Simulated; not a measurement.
# How long does CCSD(T) take for CH4SiSn?

CH4SiSn has 7 atoms, and is taken here as neutral and with spin multiplicity 1. A run at the CCSD(T)/def2-TZVPP level (179 basis functions) finished in 63 s, on 2 threads of an Arm Neoverse V1. Every run below took under five minutes.

Neighbour distances include: Sn–Si 3.02 Å, Sn–C 2.17 Å, Si–C 1.68 Å, Sn–H 1.71 Å. Single points, computed with an electronic-structure code. Settings: def2-TZVPP (179 functions); core potential. Each one ran with 2 threads of an Arm Neoverse V1.
- PBE-D4: 2.3 s; energy −544.02037 hartree
- r²SCAN-D4: 5.5 s; energy −544.25106 hartree
- B3LYP-D4: 3.5 s; energy −544.33253 hartree
- PBE0-D4: 3.4 s; energy −544.05979 hartree, HOMO–LUMO gap 4.59 eV
- ωB97M-V: 12 s; energy −544.13402 hartree
- CCSD(T) (10 frozen orbitals): 63 s; energy −543.05044 hartree, correlation energy −0.65261 hartree

On like hardware and at like settings, r²SCAN-D4 took about 2.4 times as long as PBE-D4, ωB97M-V about 5.0 times and CCSD(T) about 27 times.

The CCSD(T) run was launched with `dft run in.yaml --threads 2 --pin off --events-out ev --progress --plain --max-ram 4352MiB`.

Each time is the wall time of a single run on a host shared with other jobs, which makes it rough. The times of the program are those of a development build of December 2026. Unless noted, its times include a search for a lower state from other starts. Results belong to these settings; their convergence is not shown here.
